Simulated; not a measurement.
# What HF and r²SCAN cost for Si2PF2

Si2PF2 (SMILES F[Si][Si](F)=[P-]) has 5 atoms, and is taken here with a charge of −1 and with spin multiplicity 3, which need not be its ground state. A run at the r²SCAN-D4/def2-SVPD level (118 basis functions) finished in 5.4 s, on 2 threads of an Arm Neoverse V2. Every run below took under ten seconds.

Neighbour distances: Si–P 2.11 Å, Si–Si 2.23 Å, Si–F 1.69 to 1.73 Å. Single points, run with an electronic-structure code. Settings: unrestricted. Each run used 2 threads of an Arm Neoverse V2.

| Method | Basis | Energy (hartree) | Wall time | Notes |
| --- | --- | --- | --- | --- |
| r²SCAN-D4 | def2-SVPD (118 functions) | −1119.53675 | 5.4 s | no search from other starts |
| HF | STO-3G (37 functions) | −1103.96308 | 0.78 s |  |

No ratio is drawn from the two times, since the runs differ in settings. ⟨S²⟩ of the unrestricted determinant reaches 2.51, against 2.00 for a pure spin state.

The r²SCAN-D4/def2-SVPD run was launched with `dft run input.yaml --threads 2 --pin off --max-ram 4350MiB --events-out events.jsonl --progress --plain --runs-dir runs`.

Each time is the wall time of a single run on a shared host, where other jobs can slow it. The times of the program are those of a development build of December 2026. Unless noted, its times include a search for a lower state from other starts. The results hold for the settings shown, and need not be converged.
